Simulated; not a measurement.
# How long does r²SCAN take for CH5AgSi?

CH5AgSi has 8 atoms, and is taken here as neutral and with spin multiplicity 1. A run at the r²SCAN-D4/def2-SVP level (88 basis functions) finished in 2.7 s, on 1 thread of an Arm Neoverse V1.

Neighbour distances: Ag–Si 2.45 Å, Si–C 1.76 Å, Ag–H 1.49 to 1.55 Å, C–H 1.08 Å. Single points, run with an electronic-structure code. Each run used 1 thread of an Arm Neoverse V1.
- r²SCAN-D4 (def2-SVP, 88 functions; no search from other starts; core potential): 2.7 s; energy −477.26717 hartree
- HF (STO-3G, 46 functions): 0.58 s; energy −5472.34692 hartree

No ratio is drawn from the two times, since the runs differ in settings.

The r²SCAN-D4/def2-SVP run was launched with `dft run input.yaml --threads 1 --pin off --max-ram 2610MiB --events-out events.jsonl --progress --plain --runs-dir runs`.

Times are wall-clock times, each measured once on a host shared with other jobs, which makes it rough. The times of the program are those of a development build of December 2026. Unless noted, its times include a search for a lower state from other starts. Results belong to these settings; their convergence is not shown here.
